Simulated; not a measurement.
# Li5: results and run times by method

Li5 has 5 atoms, and is taken here with a charge of −1 and with spin multiplicity 5, which need not be its ground state. A run at the CCSD(T)/def2-TZVPPD level (110 basis functions) took 13 s, on 4 threads of an Arm Neoverse V1, building on an earlier run.

Neighbour distances: Li–Li 2.95 to 3.02 Å. Single points, computed with an electronic-structure code. Settings: unrestricted; no search from other starts; started from an earlier run. Each run used 4 threads of an Arm Neoverse V1.

| Method | Basis | Energy (hartree) | Correlation energy (hartree) | Wall time | Notes |
| --- | --- | --- | --- | --- | --- |
| PBE | def2-TZVPD (85 functions) | −37.46039 | – | 0.95 s |  |
| r²SCAN | def2-TZVPD (85 functions) | −37.54613 | – | 2.1 s |  |
| HF | def2-TZVPD (85 functions) | −37.21582 | – | 1.6 s |  |
| B3LYP | def2-TZVPD (85 functions) | −37.58953 | – | 1.0 s |  |
| HSE06 | def2-TZVPD (85 functions) | −37.47371 | – | 1.2 s |  |
| ωB97X-V | def2-TZVPD (85 functions) | −37.50945 | – | 12 s |  |
| MP2 | def2-TZVPD (85 functions) | −37.41595 | −0.20013 | 2.1 s | no frozen orbitals |
| RPA@PBE | def2-TZVPD (85 functions) | −37.67432 | −0.47521 | 1.4 s | no frozen orbitals |
| CCSD(T) | def2-TZVPPD (110 functions) | −37.48370 | −0.26313 | 13 s | no frozen orbitals |

No ratio to PBE/def2-TZVPD is drawn for the higher levels, because of different settings or a start from an earlier run. The highest filled level lies above zero in at least one run, where the extra charge is then held only by the finite basis. ⟨S²⟩ of the unrestricted determinant reaches 6.16, against 6.00 for a pure spin state. The T1 diagnostic reaches 0.074, so coupled cluster is less dependable here than usual.

The CCSD(T)/def2-TZVPPD run was launched with `dft run in.yaml --threads 4 --pin off --events-out ev --progress --plain --max-ram 3916MiB`.

Times are wall-clock times, each measured once on a shared host, where other jobs can slow it. The program was a development build of December 2026, and later builds may differ in speed. Results belong to these settings; their convergence is not shown here.
